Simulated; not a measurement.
# CH4LiMgO at 6 levels of theory: results, times and hardware

CH4LiMgO has 8 atoms, and is taken here with a charge of +1 and with spin multiplicity 1. A run at the CCSD(T)/def2-TZVPP level (169 basis functions) finished in 53 s, on 2 threads of an Arm Neoverse V2. Every run below took under a minute.

Neighbour distances include: Mg–O 1.73 Å, C–O 1.39 Å, Mg–H 1.74 Å, C–H 1.10 Å. Single points, run with an electronic-structure code. Settings: def2-TZVPP (169 functions). Each run used 2 threads of an Arm Neoverse V2.

| Method | Energy (hartree) | Correlation energy (hartree) | HOMO–LUMO gap (eV) | Wall time | Notes |
| --- | --- | --- | --- | --- | --- |
| PBE-D4 | −322.91008 | – | – | 1.8 s |  |
| r²SCAN-D4 | −323.10607 | – | – | 3.3 s |  |
| B3LYP-D4 | −323.23929 | – | – | 2.8 s |  |
| PBE0-D4 | −322.94159 | – | 4.98 | 2.4 s |  |
| ωB97M-V | −323.12975 | – | – | 8.5 s |  |
| CCSD(T) | −322.71115 | −0.70099 | – | 53 s | 3 frozen orbitals |

On like hardware and at like settings, r²SCAN-D4 took about 1.8 times as long as PBE-D4, ωB97M-V about 4.7 times and CCSD(T) about 29 times.

The CCSD(T) run was launched with `dft run in.yaml --threads 2 --pin off --events-out ev --progress --plain --max-ram 4352MiB`.

Each time is the wall time of a single run on a host shared with other jobs, which makes it rough. The program was a development build of December 2026, and later builds may differ in speed. Unless noted, its times include a search for a lower state from other starts. Results belong to these settings; their convergence is not shown here.
